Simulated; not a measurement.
# Timings for C3H8AlBrO: HF and r²SCAN

C3H8AlBrO has 14 atoms, and is taken here as neutral and with spin multiplicity 1. A run at the r²SCAN-D4/def2-SVP level (146 basis functions) took 6.9 s, on 2 threads of an Intel Xeon at 2.5 GHz (Skylake/Cascade Lake). Every run below took under ten seconds.

Neighbour distances include: Al–Br 2.52 Å, C–Br 2.02 Å, Al–O 1.83 Å, Al–C 1.99 to 2.01 Å. Single points, run with an electronic-structure code. Each one ran with 2 threads of an Intel Xeon at 2.5 GHz (Skylake/Cascade Lake).
- r²SCAN-D4 (def2-SVP, 146 functions; no search from other starts): 6.9 s; energy −3010.22604 hartree, HOMO–LUMO gap 5.30 eV
- HF (STO-3G, 55 functions): 1.1 s; energy −2974.40609 hartree

No cost ratio is given, since the runs differ in settings.

The r²SCAN-D4/def2-SVP run was launched with `dft run input.yaml --threads 2 --pin off --max-ram 5220MiB --events-out events.jsonl --progress --plain --runs-dir runs`.

Each time is the wall time of a single run on a host shared with other jobs, which makes it rough. The program was a development build of December 2026, and later builds may differ in speed. Unless noted, its times include a search for a lower state from other starts. The results hold for the settings shown, and need not be converged.
